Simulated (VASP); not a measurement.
# How long does r²SCAN take for C2F2?

The system is a slab of composition C2F2. A run at the r²SCAN level (4 atoms, 12×12×1 k mesh) finished in 4.7 min in VASP, with 1 MPI rank on an Intel Xeon. Every run below took under five minutes.

Cell: 4 atoms, edges of 2.598, 2.598 and 32.000 Å, angles of 90°, 90° and 120°. Single points with forces and stress, run with VASP 6.6.1. Settings: no spin polarisation. Each one ran with 1 MPI rank on an Intel Xeon.

| Method | Basis | k mesh | Gap (eV) | Largest force (eV/Å) | Wall time |
| --- | --- | --- | --- | --- | --- |
| PBE-D3(BJ) | PAW (C, F), 520 eV | 18×18×1 | 3.16 | 0.390 | 2.3 min |
| r²SCAN | PAW (C, F), 580 eV | 12×12×1 | 3.61 | 0.331 | 4.7 min |

No cost ratio is given, since the runs differ in settings. The time of r²SCAN includes a first step with PBE, which took 83 s.

Each step of the r²SCAN run was launched with `mpirun -np 1 vasp_std > vasp.out`.

Times are wall-clock times, each measured once on a host shared with other jobs, which makes it rough. Gaps lie between the cell's highest filled and lowest empty level on the k mesh. The results hold for the settings shown, and need not be converged.
